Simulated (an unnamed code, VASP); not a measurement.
# RbIn2 at 2 levels of theory: results, times and hardware

The system is a crystal of composition RbIn2. A relaxation of cell and atoms at the r²SCAN level (3 atoms, 6×6×4 k mesh) took 50 s in the unnamed code, on 1 thread of an Arm Neoverse V2.

Starting cell: 3 atoms, space group P6/mmm, edges of 4.477, 4.477 and 4.834 Å, angles of 90°, 90° and 120°, 27.97 Å³ per atom. Relaxation of cell and atoms, run with the unnamed code. Settings: plane waves to 500 eV with PAW; a 6×6×4 k mesh; no spin polarisation. r²SCAN took 50 s on 1 thread of an Arm Neoverse V2. Result: relaxed volume 40.56 Å³/atom, no gap.

Starting cell: 3 atoms, space group P6/mmm, edges of 5.430, 5.430 and 4.237 Å, angles of 90°, 90° and 120°, 36.05 Å³ per atom. Relaxation of cell and atoms, computed with VASP 6.6.1. Settings: plane waves to 500 eV with PAW (In_d, Rb_sv); a 12×12×12 k mesh; no spin polarisation. PBE result: relaxed volume 41.15 Å³/atom, no gap.

The r²SCAN run was launched with `dft run input.yaml --threads 1 --pin off --max-ram 2560MiB --backend cpu --events-out ev --progress --plain --runs-dir out`.

Times are wall-clock times, each measured once on a shared host, where other jobs can slow it. The unnamed code was a development build of December 2026, and later builds may differ in speed. Results belong to these settings; their convergence is not shown here.
